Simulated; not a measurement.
# The cost of calculations on TiH4O3ClF

TiH4O3ClF has 10 atoms, and is taken here as neutral and with spin multiplicity 1. A geometry optimisation at the PBE0-D4/def2-SVP level (125 basis functions) needed 27 s, on 4 threads of an Arm Neoverse V2. Every run below took under a minute.

Neighbour distances at the start include: Ti–Cl 2.21 Å, Ti–F 1.80 Å, Ti–O 1.74 to 1.76 Å, Ti–H 2.27 Å. No bond of normal length joins TiH2O2ClF and H2O, which come within 1.62 Å. Geometry optimisation, computed with an electronic-structure code. Settings: def2-SVP (125 functions). PBE0-D4 took 27 s on 4 threads of an Arm Neoverse V2. Result: energy −1636.66355 hartree, dipole 2.41 D.

Neighbour distances at the start include: Ti–Cl 2.24 Å, Ti–F 1.81 Å, Ti–O 1.76 to 1.78 Å, Ti–H 2.27 Å. No bond of normal length joins TiH2O2ClF and H2O, which come within 1.74 Å. Geometry optimisation, computed with an electronic-structure code. Settings: def2-SVP (125 functions). PBE-D4 took 34 s on 4 threads of an Arm Neoverse V2. Result: energy −1636.63511 hartree, dipole 2.06 D.

The PBE0-D4 run was launched with `dft run input.yaml --threads 4 --pin off --max-ram 5120MiB --backend cpu --events-out ev --progress --plain --runs-dir out`.

Times are wall-clock times, each measured once on a host shared with other jobs, which makes it rough. The times of the program are those of a development build of December 2026. Unless noted, its times include a search for a lower state from other starts. The results hold for the settings shown, and need not be converged.
